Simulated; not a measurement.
# Timings for C2H3FLi: PBE0, CCSD(T) and more

C2H3FLi (SMILES [F][Li]1[CH][CH2]1) has 7 atoms, and is taken here as neutral and with spin multiplicity 2. A run at the CCSD(T)/def2-SVP level (66 basis functions) took 24 s, on 1 thread of an AMD EPYC (Zen 3).

Neighbour distances: C–C 1.32 Å, Li–F 1.54 Å, Li–C 2.37 to 2.44 Å, C–H 1.09 to 1.10 Å. Single points, run with an electronic-structure code. Settings: unrestricted. Hardware for each run: 1 thread of an AMD EPYC (Zen 3).
- PBE0 (def2-TZVPD, 158 functions; also forces): 18 s; energy −185.19526 hartree, dipole 6.60 D
- MP2 (def2-TZVPP, 154 functions; 3 frozen orbitals): 9.6 s; energy −185.01128 hartree, correlation energy −0.59266 hartree
- CCSD(T) (def2-SVP, 66 functions; 3 frozen orbitals): 24 s; energy −184.68410 hartree, correlation energy −0.48704 hartree

No ratio to PBE0/def2-TZVPD is drawn for MP2/def2-TZVPP or CCSD(T)/def2-SVP, since the runs differ in settings. ⟨S²⟩ of the unrestricted determinant reaches 0.94, against 0.75 for a pure spin state.

The CCSD(T)/def2-SVP run was launched with `dft run input.yaml --threads 1 --pin off --max-ram 2610MiB --events-out events.jsonl --progress --plain --runs-dir runs`.

Times are wall-clock times, each measured once on a host shared with other jobs, which makes it rough. The program was a development build of December 2026, and later builds may differ in speed. Unless noted, its times include a search for a lower state from other starts. Results belong to these settings; their convergence is not shown here.
